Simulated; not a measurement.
# The cost of calculations on C6H18N3STa

C6H18N3STa has 29 atoms, and is taken here with a charge of +1 and with spin multiplicity 2. A run at the PBE0-D4/def2-TZVP level (464 basis functions) finished in 9.0 s, on one NVIDIA H100 GPU and 2 threads of an AMD EPYC 7R13 (Zen 3).

Neighbour distances include: Ta–S 2.21 Å, Ta–N 2.00 Å, Ta–C 3.02 to 3.03 Å, C–N 1.45 to 1.46 Å. Single points, computed with an electronic-structure code. Settings: def2-TZVP (464 functions); unrestricted; no search from other starts; density fitting; core potential. Each one ran with one NVIDIA H100 GPU and 2 threads of an AMD EPYC 7R13 (Zen 3).

| Method | Energy (hartree) | Wall time | Notes |
| --- | --- | --- | --- |
| PBE-D4 | −858.34384 | 7.0 s | started from an earlier run |
| B97M-V | −858.85647 | 12 s | started from an earlier run |
| PBE0-D4 | −858.35346 | 9.0 s |  |

No ratio to PBE-D4 is drawn for B97M-V or PBE0-D4, because of different settings or a start from an earlier run.

The PBE0-D4 run was launched with `dft run in.yaml --threads 2 --pin off --events-out ev --progress --plain --max-ram 32768MiB --backend cuda --devices 0, --max-vram 18GiB`.

Times are wall-clock times, each measured once on a host shared with other jobs, which makes it rough. Other jobs may have used the GPU too. The program was a development build of December 2026, and later builds may differ in speed. The results hold for the settings shown, and need not be converged.
